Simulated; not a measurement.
Si11H18 at 10 levels of theory: results, times and hardware

Si11H18 has 29 atoms, and is taken here as neutral and with spin multiplicity 1. A run at the CCSD(T)/def2-TZVP level (460 basis functions) needed 46 s, on one NVIDIA H100 GPU and 4 threads of an AMD EPYC 7R13 (Zen 3). Every run below took under a minute.

Neighbour distances: Si–Si 2.33 to 2.37 Å, Si–H 1.50 Å. Single points, computed with an electronic-structure code. Each run used one NVIDIA H100 GPU and 4 threads of an AMD EPYC 7R13 (Zen 3).

Method     Basis                      Energy (hartree)  Dipole (D)  Wall time  Notes
LDA        def2-TZVPP                 −3182.57335       0.14        4.0 s      also forces
PBE-D4     def2-TZVPP                 −3193.81327       0.15        4.3 s      also forces
B97M-V     def2-TZVPP                 −3194.63287       0.17        8.1 s      also forces
r²SCAN-D4  def2-TZVPP                 −3195.14940       0.15        5.4 s      also forces
B3LYP-D4   def2-TZVPP                 −3195.71788       0.18        4.6 s      also forces
PBE0-D4    def2-TZVPP                 −3194.13586       0.17        5.0 s      also forces
ωB97M-V    def2-TZVPP                 −3195.13582       0.20        9.1 s      also forces
PBE-QIDH   def2-TZVPP                 −3193.13933       –           5.8 s
MP2        def2-TZVPP                 −3190.23579       –           3.8 s
CCSD(T)    def2-TZVP (460 functions)  −3190.42334       –           46 s

No ratio to PBE-D4/def2-TZVPP is drawn for the higher levels, because of different settings or a GPU on a shared host.

Times are wall-clock times, each measured once on a shared host, where other jobs can slow it. Other jobs may have used the GPU too. The program was a development build of December 2026, and later builds may differ in speed. Unless noted, its times include a search for a lower state from other starts. Results belong to these settings; their convergence is not shown here.
